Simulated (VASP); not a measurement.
# Mo17SiS36: results and run times by method

The system is a supercell of composition Mo17SiS36. A run at the r²SCAN level (54 atoms, 3×3×2 k mesh) finished in 15 min in VASP, on one NVIDIA H100 GPU and 1 MPI rank on an AMD EPYC 7R13 (Zen 3).

Cell: 54 atoms, edges of 9.507, 9.507 and 12.324 Å, angles of 90°, 90° and 120°, 17.86 Å³ per atom. Single points with forces and stress, run with VASP 6.6.1. Settings: plane waves to 520 eV with PAW (Mo_sv, S, Si); a 3×3×2 k mesh; no spin polarisation. Hardware for each run: one NVIDIA H100 GPU and 1 MPI rank on an AMD EPYC 7R13 (Zen 3).
- PBE: 7.4 min; no gap, pressure 2.6 GPa, largest force 0.017 eV/Å
- r²SCAN (also field gradients): 15 min; no gap, pressure 1.6 GPa, largest force 0.186 eV/Å

No cost ratio is given, since the runs differ in settings. The time of r²SCAN includes a first step with PBE, which took 6.0 min. A busy host probably lengthened the runs of PBE and r²SCAN.

Each step of the r²SCAN run was launched with `mpirun -np 1 vasp_std > vasp.out`.

Each time is the wall time of a single run on a shared host, where other jobs can slow it. Other jobs may have used the GPU too. Results belong to these settings; their convergence is not shown here.
